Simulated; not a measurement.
# In14P14H34 at 2 levels of theory: results, times and hardware

In14P14H34 has 62 atoms, and is taken here with a charge of +1 and with spin multiplicity 2. A run at the PBE0-D4/def2-TZVP level (1422 basis functions) finished in 49 s, on one NVIDIA H100 GPU and 11 threads of an AMD EPYC 7R13 (Zen 3). Every run below took under a minute.

Neighbour distances: In–P 2.54 to 2.68 Å, In–H 1.74 to 1.75 Å, P–H 1.43 Å. Single points, computed with an electronic-structure code. Settings: def2-TZVP (1422 functions); unrestricted; no search from other starts; density fitting; core potential. Hardware for each run: one NVIDIA H100 GPU and 11 threads of an AMD EPYC 7R13 (Zen 3).

| Method | Energy (hartree) | Wall time | Notes |
| --- | --- | --- | --- |
| PBE-D4 | −7459.70339 | 19 s | started from an earlier run |
| PBE0-D4 | −7460.13200 | 49 s |  |

No ratio is drawn from the two times, since the runs differ in settings.

The PBE0-D4 run was launched with `dft run in.yaml --threads 11 --pin off --events-out ev --progress --plain --max-ram 166912MiB --backend cuda --devices 0, --max-vram 75GiB`.

Times are wall-clock times, each measured once on a host shared with other jobs, which makes it rough. The times of the program are those of a development build of December 2026. The results hold for the settings shown, and need not be converged.
